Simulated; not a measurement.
# TcSe2: results and run times by method

The system is a crystal of composition TcSe2. A run at the r²SCAN+U level (3 atoms, 6×6×6 k mesh) took 3.0 min, on 2 threads of an Intel Xeon Platinum 8259CL (Cascade Lake). Every run below took under five minutes.

Cell: 3 atoms, space group R-3m, edges of 6.241 Å, angles of 36°, 25.04 Å³ per atom. Single points with forces and stress, run with an electronic-structure code. Settings: a 6×6×6 k mesh; spin-polarised.

| Method | Basis | Gap (eV) | Pressure (GPa) | Largest force (eV/Å) | Net moment (μB) | Wall time | Hardware | Notes |
| --- | --- | --- | --- | --- | --- | --- | --- | --- |
| LDA+U | PAW, 600 eV | none | −12.3 | 0.743 | 0.00 | 13 s | 2 threads, Arm Neoverse N1 | U = 8 eV on Tc; total moment held; also populations |
| PBEsol+U | PAW, 500 eV | 0.06 | −5.6 | 0.529 | 3.00 | 9.5 s | 2 threads, Intel Xeon Platinum 8259CL (Cascade Lake) | U = 3 eV on Tc; also fields on a grid |
| r²SCAN+U | PAW, 500 eV | none | 3.0 | 0.346 | 3.00 | 3.0 min | 2 threads, Intel Xeon Platinum 8259CL (Cascade Lake) | U = 7 eV on Tc |

No ratio to LDA+U is drawn for r²SCAN+U, since the runs differ in hardware and settings.

The r²SCAN+U run was launched with `dft run input.yaml --threads 2 --pin off --max-ram 5632MiB --backend cpu --events-out ev --progress --plain --runs-dir out`.

Each time is the wall time of a single run on a host shared with other jobs, which makes it rough. The times of the program are those of a development build of December 2026. With spin, its times can include a search for a lower state. Gaps are read on the k mesh, which can miss the band edges. Some runs may not have reached the lowest state. Results belong to these settings; their convergence is not shown here.
